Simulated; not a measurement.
# How long does r²SCAN take for ZrNb2N3?

The system is a crystal of composition ZrNb2N3. A run at the r²SCAN level (6 atoms, 14×14×14 k mesh) finished in 29 s, on 1 thread of an Intel Xeon 6975P-C (Granite Rapids). Every run below took under five minutes.

Cell: 6 atoms, space group I4/mmm, edges of 7.118 Å, angles of 154.3°, 154.3° and 36.7°, 11.28 Å³ per atom. Single points with forces and stress, run with an electronic-structure code. Settings: a 14×14×14 k mesh; no spin polarisation. Each run used 1 thread of an Intel Xeon 6975P-C (Granite Rapids).

| Method | Basis | Gap (eV) | Pressure (GPa) | Largest force (eV/Å) | Wall time | Notes |
| --- | --- | --- | --- | --- | --- | --- |
| PBE | PAW, 420 eV | none | 0.0 | 0.002 | 75 s | also bands on a path, DOS, Bader charges, populations and fields on a grid |
| r²SCAN | PAW, 500 eV | none | −2.0 | 0.283 | 29 s |  |

No ratio is drawn from the two times, since the runs differ in settings.

The r²SCAN run was launched with `dft run input.yaml --threads 1 --pin off --max-ram 2560MiB --backend cpu --events-out ev --progress --plain --runs-dir out`.

Each time is the wall time of a single run on a shared host, where other jobs can slow it. The program was a development build of December 2026, and later builds may differ in speed. The results hold for the settings shown, and need not be converged.
